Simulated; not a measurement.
How long does CCSD(T) take for CH6AlNO?

CH6AlNO has 10 atoms, and is taken here as neutral and with spin multiplicity 1. A run at the CCSD(T)/def2-TZVPP level (219 basis functions) took 60 s, on 4 threads of an Arm Neoverse V1. Every run below took under five minutes.

Neighbour distances include: Al–O 1.61 Å, Al–N 2.03 Å, C–N 1.47 Å, Al–H 1.59 Å. The geometry need not be a minimum. Single points, run with an electronic-structure code. Each one ran with 4 threads of an Arm Neoverse V1.

Method     Basis                       Energy (hartree)  Correlation energy (hartree)  HOMO–LUMO gap (eV)  Wall time  Notes
LDA        def2-TZVPP (219 functions)  −411.77991        –                             –                   1.0 s
PBE-D4     def2-TZVPP (219 functions)  −413.88082        –                             –                   1.6 s
B97M-V     def2-TZVPP (219 functions)  −414.12574        –                             –                   7.0 s
r²SCAN-D4  def2-TZVPP (219 functions)  −414.09651        –                             –                   3.3 s
HF         STO-3G (30 functions)       −407.39981        –                             –                   0.10 s
B3LYP-D4   def2-TZVPP (219 functions)  −414.25689        –                             –                   1.9 s
PBE0-D4    def2-TZVPP (219 functions)  −413.90639        –                             5.66                2.1 s
ωB97M-V    def2-TZVPP (219 functions)  −414.12579        –                             –                   6.5 s
B2PLYP     def2-TZVPP (219 functions)  −413.97253        –                             –                   6.0 s      8 frozen orbitals
MP2        def2-QZVPP (421 functions)  −413.47232        −0.78382                      –                   15 s       8 frozen orbitals
RPA@PBE    def2-TZVPP (219 functions)  −413.80882        −1.18933                      –                   7.5 s      8 frozen orbitals
CCSD(T)    def2-TZVPP (219 functions)  −413.45810        −0.78573                      –                   60 s       8 frozen orbitals

With matching settings and hardware, B2PLYP/def2-TZVPP took about 3.8 times as long as PBE-D4/def2-TZVPP, RPA@PBE/def2-TZVPP about 4.7 times and CCSD(T)/def2-TZVPP about 38 times. No ratio to PBE-D4/def2-TZVPP is drawn for MP2/def2-QZVPP, since the runs differ in settings.

The CCSD(T)/def2-TZVPP run was launched with:
    dft run in.yaml --threads 4 --pin off --events-out ev --progress --plain --max-ram 9574MiB

Each time is the wall time of a single run on a shared host, where other jobs can slow it. The times of the program are those of a development build of December 2026. Unless noted, its times include a search for a lower state from other starts. The results hold for the settings shown, and need not be converged.
